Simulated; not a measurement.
# Al2N2H8 at 3 levels of theory: results, times and hardware

Al2N2H8 has 12 atoms, and is taken here with a charge of +1 and with spin multiplicity 2. A run at the PBE0-D4/def2-TZVP level (184 basis functions) needed 3.8 s, on 4 threads of an Arm Neoverse V2, building on an earlier run.

Neighbour distances: Al–Al 2.85 Å, Al–N 1.97 Å, Al–H 1.60 Å, N–H 1.02 Å. Single points, run with an electronic-structure code. Settings: def2-TZVP (184 functions); unrestricted; no search from other starts; started from an earlier run. Hardware for each run: 4 threads of an Arm Neoverse V2.

| Method | Energy (hartree) | Wall time |
| --- | --- | --- |
| PBE-D4 | −598.60246 | 2.7 s |
| r²SCAN-D4 | −598.90073 | 6.5 s |
| PBE0-D4 | −598.64587 | 3.8 s |

No ratio to PBE-D4 is drawn for r²SCAN-D4 or PBE0-D4, because of a start from an earlier run.

The PBE0-D4 run was launched with `dft run in.yaml --threads 4 --pin off --events-out ev --progress --plain --max-ram 3916MiB`.

Each time is the wall time of a single run on a host shared with other jobs, which makes it rough. The program was a development build of December 2026, and later builds may differ in speed. The results hold for the settings shown, and need not be converged.
